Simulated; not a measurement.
What r²SCAN and CCSD(T) cost for C4H4O2S

C4H4O2S (SMILES O=CCSC#CO) has 11 atoms, and is taken here as neutral and with spin multiplicity 1. A run at the CCSD(T)/def2-SVP level (122 basis functions) needed 24 s, on 2 threads of an Arm Neoverse V1. Every run below took under a minute.

Neighbour distances include: C–S 1.68 to 1.86 Å, C–O 1.21 to 1.31 Å, C–C 1.23 to 1.51 Å, O–H 0.98 Å. Single points, run with an electronic-structure code. Hardware for each run: 2 threads of an Arm Neoverse V1.

Method   Basis                       Energy (hartree)  Correlation energy (hartree)  Wall time  Notes
MP2      def2-TZVPP (284 functions)  −702.34600        −1.26353                      11 s       11 frozen orbitals
CCSD(T)  def2-SVP (122 functions)    −701.67497        −1.09075                      24 s       11 frozen orbitals

No ratio is drawn from the two times, since the runs differ in settings.

Another geometry was used too. Neighbour distances include: C–S 1.69 to 1.84 Å, C–O 1.20 to 1.30 Å, C–C 1.21 to 1.50 Å, O–H 0.97 Å. Single point, run with an electronic-structure code. Settings: def2-SVP (122 functions); no search from other starts. r²SCAN-D4 took 2.1 s on 2 threads of an Arm Neoverse V2. Result: energy −702.81607 hartree, HOMO–LUMO gap 3.71 eV.

The CCSD(T)/def2-SVP run was launched with:
    dft run input.yaml --threads 2 --pin off --max-ram 5220MiB --events-out events.jsonl --progress --plain --runs-dir runs

Times are wall-clock times, each measured once on a host shared with other jobs, which makes it rough. The program was a development build of December 2026, and later builds may differ in speed. Unless noted, its times include a search for a lower state from other starts. Results belong to these settings; their convergence is not shown here.
